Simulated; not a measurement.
# What r²SCAN and CCSD(T) cost for C4H5B2Br

C4H5B2Br (SMILES BC1=CC=CB1Br) has 12 atoms, and is taken here as neutral and with spin multiplicity 1. A run at the CCSD(T)/def2-SVP level (141 basis functions) finished in 2.2 min, on 2 threads of an AMD EPYC (Zen 3). Every run below took under five minutes.

Neighbour distances include: B–Br 1.89 Å, C–C 1.35 to 1.49 Å, B–C 1.53 to 1.58 Å, C–H 1.09 to 1.10 Å. Single points, computed with an electronic-structure code. Each one ran with 2 threads of an AMD EPYC (Zen 3).
- PBE0 (def2-SVPD, 201 functions; also forces): 23 s; energy −2778.25809 hartree, HOMO–LUMO gap 3.85 eV, dipole 2.77 D
- MP2 (def2-TZVPP, 304 functions; 15 frozen orbitals): 42 s; energy −2777.30795 hartree, correlation energy −1.08105 hartree
- CCSD(T) (def2-SVP, 141 functions; 15 frozen orbitals): 2.2 min; energy −2776.67473 hartree, correlation energy −0.98223 hartree

No ratio to PBE0/def2-SVPD is drawn for MP2/def2-TZVPP or CCSD(T)/def2-SVP, since the runs differ in settings.

Another geometry was used too. Neighbour distances include: B–Br 1.85 Å, C–C 1.34 to 1.47 Å, B–C 1.54 to 1.59 Å, C–H 1.08 Å. Single point, computed with an electronic-structure code. Settings: def2-SVP (141 functions); no search from other starts. r²SCAN-D4 took 7.5 s on 2 threads of an AMD EPYC (Zen 3). Result: energy −2778.66260 hartree, HOMO–LUMO gap 2.21 eV.

The CCSD(T)/def2-SVP run was launched with `dft run input.yaml --threads 2 --pin off --max-ram 5220MiB --events-out events.jsonl --progress --plain --runs-dir runs`.

Times are wall-clock times, each measured once on a host shared with other jobs, which makes it rough. The times of the program are those of a development build of December 2026. Unless noted, its times include a search for a lower state from other starts. Results belong to these settings; their convergence is not shown here.
